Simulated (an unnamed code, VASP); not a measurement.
# Timings for LaRh3Si: PBE and r²SCAN

The system is a crystal of composition LaRh3Si. A relaxation of cell and atoms at the r²SCAN level (5 atoms, 8×8×8 k mesh) finished in 30 min in VASP, with 1 MPI rank on an Intel Xeon.

Starting cell: 5 atoms, space group Pm-3m, edges of 4.348 Å, angles of 90°, 16.44 Å³ per atom. Relaxation of cell and atoms, run with VASP 6.6.1. Settings: plane waves to 550 eV with PAW (La, Rh_pv, Si); an 8×8×8 k mesh; no spin polarisation. r²SCAN took 30 min with 1 MPI rank on an Intel Xeon. Result: relaxed volume 18.27 Å³/atom, no gap.

The time of r²SCAN includes a first relaxation with PBE, which took 10 min.

Another cell: 5 atoms, space group Pm-3m, edges of 4.425 Å, angles of 90°, 17.32 Å³ per atom. Single point with forces, stress, bands on a path, DOS, Bader charges, populations and fields on a grid, run with the unnamed code. Settings: plane waves to 420 eV with fully relativistic PAW; an 8×8×8 k mesh; noncollinear spin; started from an earlier run. PBE+SOC result: no gap, pressure 11.3 GPa.

Each step of the r²SCAN run was launched with `mpirun -np 1 vasp_std > vasp.out`.

Each time is the wall time of a single run on a host shared with other jobs, which makes it rough. Results belong to these settings; their convergence is not shown here.
